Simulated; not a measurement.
# ZrSiH4O4Cl4: results and run times by method

ZrSiH4O4Cl4 has 14 atoms, and is taken here as neutral and with spin multiplicity 1. A run at the CCSD(T)/def2-TZVPP level took 38 s, on one NVIDIA H100 GPU and 4 threads of an AMD EPYC 7R13 (Zen 3). Every run below took under a minute.

Neighbour distances include: Zr–Cl 2.46 Å, Zr–O 1.91 to 2.46 Å, Si–Cl 2.03 to 2.04 Å, Si–O 1.66 Å. Single points, computed with an electronic-structure code. Settings: def2-TZVPP; core potential. Each one ran with one NVIDIA H100 GPU and 4 threads of an AMD EPYC 7R13 (Zen 3).

| Method | Energy (hartree) | Dipole (D) | Wall time | Notes |
| --- | --- | --- | --- | --- |
| LDA | −2472.04191 | 2.85 | 6.6 s | also forces |
| PBE-D4 | −2480.19740 | 2.82 | 4.9 s | also forces |
| B97M-V | −2480.75649 | 2.79 | 7.0 s | also forces |
| r²SCAN-D4 | −2481.13018 | 2.85 | 5.5 s | also forces |
| B3LYP-D4 | −2481.50363 | 2.77 | 6.6 s | also forces |
| PBE0-D4 | −2480.33801 | 2.79 | 7.9 s | also forces |
| ωB97M-V | −2481.11860 | 2.78 | 9.4 s | also forces |
| PBE-QIDH | −2479.81660 | – | 5.1 s |  |
| MP2 | −2478.16968 | – | 4.6 s |  |
| CCSD(T) | −2478.32055 | – | 38 s |  |

No ratio to PBE-D4 is drawn for the higher levels, because of different settings or a GPU on a shared host.

Each time is the wall time of a single run on a shared host, where other jobs can slow it. Other jobs may have used the GPU too. The program was a development build of December 2026, and later builds may differ in speed. Unless noted, its times include a search for a lower state from other starts. Results belong to these settings; their convergence is not shown here.
